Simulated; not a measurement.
CuAlGeH3F: results and run times by method

CuAlGeH3F has 7 atoms, and is taken here as neutral and with spin multiplicity 1. A run at the CCSD(T)/def2-SVP level (110 basis functions) needed 18 s, on 2 threads of an Intel Xeon Platinum 8488C (Sapphire Rapids). Every run below took under a minute.

Neighbour distances include: Al–Ge 2.68 Å, Cu–Al 2.28 Å, Al–F 1.68 Å, Ge–H 1.61 to 1.71 Å. Single points, computed with an electronic-structure code. Hardware for each run: 2 threads of an Intel Xeon Platinum 8488C (Sapphire Rapids).

Method   Basis                       Energy (hartree)  Correlation energy (hartree)  Wall time  Notes
MP2      def2-TZVPP (227 functions)  −4058.96962       −1.45964                      9.9 s      20 frozen orbitals
CCSD(T)  def2-SVP (110 functions)    −4057.68584       −0.88661                      18 s       20 frozen orbitals

No ratio is drawn from the two times, since the runs differ in settings.

Another geometry was used too. Neighbour distances include: Al–Ge 2.72 Å, Cu–Al 2.30 Å, Al–F 1.67 Å, Ge–H 1.63 to 1.79 Å. Single point, run with an electronic-structure code. Settings: def2-SVP (110 functions); no search from other starts. r²SCAN-D4 took 1.6 s on 2 threads of an Intel Xeon Platinum 8488C (Sapphire Rapids). Result: energy −4060.91345 hartree, HOMO–LUMO gap 3.04 eV.

The CCSD(T)/def2-SVP run was launched with:
    dft run input.yaml --threads 2 --pin off --max-ram 4350MiB --events-out events.jsonl --progress --plain --runs-dir runs

Each time is the wall time of a single run on a host shared with other jobs, which makes it rough. The times of the program are those of a development build of December 2026. Unless noted, its times include a search for a lower state from other starts. The results hold for the settings shown, and need not be converged.
